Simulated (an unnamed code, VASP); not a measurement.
# What HSE06 cost for AgGa26As27

The system is a supercell of composition AgGa26As27. A run at the HSE06 level (54 atoms, 1×1×1 shifted k mesh) needed 2.0 min in the unnamed code, on one NVIDIA H100 GPU and 4 threads of an AMD EPYC 7R13 (Zen 3), building on an earlier run.

Cell: 54 atoms, edges of 12.017 Å, angles of 60°, 22.72 Å³ per atom. Single points with forces, computed with the unnamed code. Settings: spin-polarised; total moment held. Hardware for each run: one NVIDIA H100 GPU and 4 threads of an AMD EPYC 7R13 (Zen 3).
- r²SCAN (plane waves to 500 eV with PAW (an earlier set); 2×2×2 shifted mesh): 27 s; no gap, largest force 0.149 eV/Å, net moment 2.00 μB
- HSE06 (plane waves to 420 eV with PAW (an earlier set); 1×1×1 shifted mesh; started from an earlier run; also populations, field gradients and analysis of states): 2.0 min; largest force 0.476 eV/Å

No ratio is drawn from the two times, since the runs differ in settings. At one k point in this cell, the results of HSE06 may be off.

Another structure of this composition: 54 atoms, edges of 11.887 Å, angles of 60°, 21.99 Å³ per atom. Single point with forces and stress, computed with VASP 6.6.1. Settings: plane waves to 520 eV with PAW (Ag, As, Ga_d); a 2×2×2 k mesh; no spin polarisation. LDA result: no gap, pressure 0.4 GPa, largest force 0.017 eV/Å.

A busy host probably lengthened the run of LDA.

Each time is the wall time of a single run on a host shared with other jobs, which makes it rough. Other jobs may have used the GPU too. The unnamed code was a development build of December 2026, and later builds may differ in speed. With spin, its times can include a search for a lower state. The results hold for the settings shown, and need not be converged.
